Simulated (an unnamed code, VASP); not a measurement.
# How long does r²SCAN take for GeF2?

The system is a crystal of composition GeF2. A relaxation of cell and atoms at the r²SCAN+rVV10 level (6 atoms, 6×6×4 k mesh) took 2.0 min in the unnamed code, on 2 threads of an Arm Neoverse V2.

Starting cell: 6 atoms, space group C2/c, edges of 4.559, 4.559 and 8.516 Å, angles of 131.2°, 131.2° and 67.4°, 16.66 Å³ per atom. Relaxation of cell and atoms, computed with the unnamed code. Settings: plane waves to 500 eV with PAW; a 6×6×4 k mesh; no spin polarisation. r²SCAN+rVV10 took 2.0 min on 2 threads of an Arm Neoverse V2. Result: relaxed volume 15.29 Å³/atom, gap 4.18 eV.

The cell is the same as at the start above. Single point with forces and stress, run with VASP 6.6.1. Settings: plane waves to 600 eV with PAW (F, Ge_d); a 6×6×4 k mesh; no spin polarisation; PBEsol. Result: gap 3.84 eV, pressure 0.1 GPa, largest force 0.124 eV/Å.

The r²SCAN+rVV10 run was launched with `dft run input.yaml --threads 2 --pin off --max-ram 2211MiB --backend cpu --events-out ev --progress --plain --runs-dir out`.

Each time is the wall time of a single run on a host shared with other jobs, which makes it rough. The times of the unnamed code are those of a development build of December 2026. Gaps are read on the k mesh, which can miss the band edges. The results hold for the settings shown, and need not be converged.
